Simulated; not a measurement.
# How long does CCSD(T) take for C2H6BFSSi?

C2H6BFSSi (SMILES C=CB(S)[SiH2]F) has 12 atoms, and is taken here as neutral and with spin multiplicity 1. A run at the CCSD(T)/def2-TZVPP level (292 basis functions) took 4.2 min, on 4 threads of an Arm Neoverse V2. Every run below took under five minutes.

Neighbour distances include: Si–F 1.61 Å, B–S 1.78 Å, B–Si 2.02 Å, C–C 1.34 Å. Single points, computed with an electronic-structure code. Hardware for each run: 4 threads of an Arm Neoverse V2.

| Method | Basis | Energy (hartree) | Correlation energy (hartree) | HOMO–LUMO gap (eV) | Dipole (D) | Wall time | Notes |
| --- | --- | --- | --- | --- | --- | --- | --- |
| PBE-D4 | def2-TZVPP (292 functions) | −891.80622 | – | 3.66 | 2.36 | 2.7 s | also forces |
| r²SCAN-D4 | def2-TZVPP (292 functions) | −892.20796 | – | 4.06 | 2.39 | 5.5 s | also forces |
| PBE0-D4 | def2-TZVPP (292 functions) | −891.88290 | – | 5.64 | – | 3.5 s |  |
| ωB97M-V | def2-TZVPP (292 functions) | −892.24348 | – | 9.75 | 2.38 | 13 s | also forces |
| ωB97X-V | def2-TZVPP (292 functions) | −892.19687 | – | 10.04 | – | 9.0 s |  |
| B2PLYP | def2-TZVPP (292 functions) | −891.96739 | – | – | – | 6.5 s | 14 frozen orbitals |
| MP2 | def2-QZVPP (548 functions) | −891.06011 | −1.04091 | – | – | 31 s | 14 frozen orbitals |
| CCSD(T) | def2-TZVPP (292 functions) | −891.05429 | −1.06450 | – | – | 4.2 min | 14 frozen orbitals |

At the same numerical settings on the same kind of machine, r²SCAN-D4/def2-TZVPP took about 2.0 times as long as PBE-D4/def2-TZVPP, and ωB97M-V/def2-TZVPP about 4.6 times. No ratio to PBE-D4/def2-TZVPP is drawn for the other higher levels, since the runs differ in settings.

The CCSD(T)/def2-TZVPP run was launched with `dft run in.yaml --threads 4 --pin off --events-out ev --progress --plain --max-ram 10444MiB`.

Times are wall-clock times, each measured once on a shared host, where other jobs can slow it. The times of the program are those of a development build of December 2026. Unless noted, its times include a search for a lower state from other starts. The results hold for the settings shown, and need not be converged.
